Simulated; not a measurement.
# Ru2AlGe: results and run times by method

The system is a crystal of composition Ru2AlGe. A relaxation of cell and atoms at the r²SCAN level (4 atoms, 14×14×14 k mesh) finished in 1.8 min, on 1 thread of an Arm Neoverse V1. Every run below took under five minutes.

Starting cell: 4 atoms, space group Fm-3m, edges of 4.259 Å, angles of 60°, 13.65 Å³ per atom. Relaxations of cell and atoms, run with an electronic-structure code. Settings: a 14×14×14 k mesh; no spin polarisation. Hardware for each run: 1 thread of an Arm Neoverse V1.

| Method | Basis | Relaxed volume (Å³/atom) | Gap (eV) | Wall time |
| --- | --- | --- | --- | --- |
| PBE | PAW, 420 eV | 13.62 | none | 34 s |
| r²SCAN | PAW, 500 eV | 13.28 | none | 1.8 min |

No cost ratio is given, since the runs differ in settings.

The r²SCAN run was launched with `dft run input.yaml --threads 1 --pin off --max-ram 2560MiB --backend cpu --events-out ev --progress --plain --runs-dir out`.

Times are wall-clock times, each measured once on a host shared with other jobs, which makes it rough. The program was a development build of December 2026, and later builds may differ in speed. Results belong to these settings; their convergence is not shown here.
